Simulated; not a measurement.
# Timings for Ag2Cl: PBE, PBE0 and more

Ag2Cl has 3 atoms, and is taken here with a charge of −1 and with spin multiplicity 1. A run at the PBE0-D4/def2-TZVPD level (126 basis functions) finished in 1.4 s, on 4 threads of an Arm Neoverse V1.

Neighbour distances: Ag–Ag 2.72 Å, Ag–Cl 2.51 Å. Single points, computed with an electronic-structure code. Settings: def2-TZVPD (126 functions); core potential. Hardware for each run: 4 threads of an Arm Neoverse V1.
- PBE-D4 (no search from other starts; started from an earlier run): 1.0 s; energy −754.14782 hartree, HOMO–LUMO gap 0.78 eV
- r²SCAN-D4 (no search from other starts; started from an earlier run): 2.8 s; energy −754.36959 hartree, HOMO–LUMO gap 0.90 eV
- PBE0-D4: 1.4 s; energy −754.13613 hartree, HOMO–LUMO gap 1.86 eV

No ratio to PBE-D4 is drawn for r²SCAN-D4 or PBE0-D4, because of different settings or a start from an earlier run. The highest filled level lies above zero in at least one run, where the extra charge is then held only by the finite basis.

The PBE0-D4 run was launched with `dft run in.yaml --threads 4 --pin off --events-out ev --progress --plain --max-ram 3916MiB`.

Times are wall-clock times, each measured once on a shared host, where other jobs can slow it. The program was a development build of December 2026, and later builds may differ in speed. Unless noted, its times include a search for a lower state from other starts. Results belong to these settings; their convergence is not shown here.
